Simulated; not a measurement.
# The cost of calculations on AlSi2H3Cl2

AlSi2H3Cl2 (SMILES [SiH3][Si][Al]([Cl])[Cl]) has 8 atoms, and is taken here as neutral and with spin multiplicity 3, which need not be its ground state. A run at the CCSD(T)/def2-SVP level (105 basis functions) took 16 s, on 2 threads of an Intel Xeon Platinum 8259CL (Cascade Lake).

Neighbour distances: Al–Cl 2.10 to 2.11 Å, Si–Si 2.35 Å, Al–Si 2.37 Å, Si–H 1.49 Å. Single points, computed with an electronic-structure code. Settings: unrestricted. Each run used 2 threads of an Intel Xeon Platinum 8259CL (Cascade Lake).
- MP2 (def2-TZVPP, 252 functions; 25 frozen orbitals): 11 s; energy −1741.33573 hartree, correlation energy −0.64257 hartree
- CCSD(T) (def2-SVP, 105 functions; 25 frozen orbitals): 16 s; energy −1740.64448 hartree, correlation energy −0.55221 hartree

No cost ratio is given, since the runs differ in settings.

The CCSD(T)/def2-SVP run was launched with `dft run input.yaml --threads 2 --pin off --max-ram 4350MiB --events-out events.jsonl --progress --plain --runs-dir runs`.

Each time is the wall time of a single run on a shared host, where other jobs can slow it. The times of the program are those of a development build of December 2026. Unless noted, its times include a search for a lower state from other starts. The results hold for the settings shown, and need not be converged.
